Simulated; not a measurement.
# Timings for CH5F3Si2: r²SCAN and PBE0

CH5F3Si2 (SMILES F[Si](F)(F)C[SiH3]) has 11 atoms, and is taken here as neutral and with spin multiplicity 3, which need not be its ground state. A run at the PBE0/def2-SVPD level (177 basis functions) took 34 s, on 2 threads of an Intel Xeon 6975P-C (Granite Rapids).

Neighbour distances: Si–F 1.61 Å, Si–C 1.83 to 1.90 Å, Si–H 1.49 Å, C–H 1.10 Å. Single point, run with an electronic-structure code. Settings: def2-SVPD (177 functions); unrestricted. PBE0 took 34 s on 2 threads of an Intel Xeon 6975P-C (Granite Rapids). Result: energy −918.53784 hartree.

Another geometry was used too. Neighbour distances: Si–F 1.59 Å, Si–C 1.86 to 1.91 Å, Si–H 1.46 to 1.47 Å, C–H 1.09 Å. Single point, run with an electronic-structure code. Settings: def2-SVP (117 functions); unrestricted; no search from other starts. r²SCAN-D4 took 3.3 s on 2 threads of an Intel Xeon 6975P-C (Granite Rapids). Result: energy −918.88477 hartree.

The PBE0/def2-SVPD run was launched with `dft run input.yaml --threads 2 --pin off --max-ram 4350MiB --events-out events.jsonl --progress --plain --runs-dir runs`.

Times are wall-clock times, each measured once on a host shared with other jobs, which makes it rough. The times of the program are those of a development build of December 2026. Unless noted, its times include a search for a lower state from other starts. The results hold for the settings shown, and need not be converged.
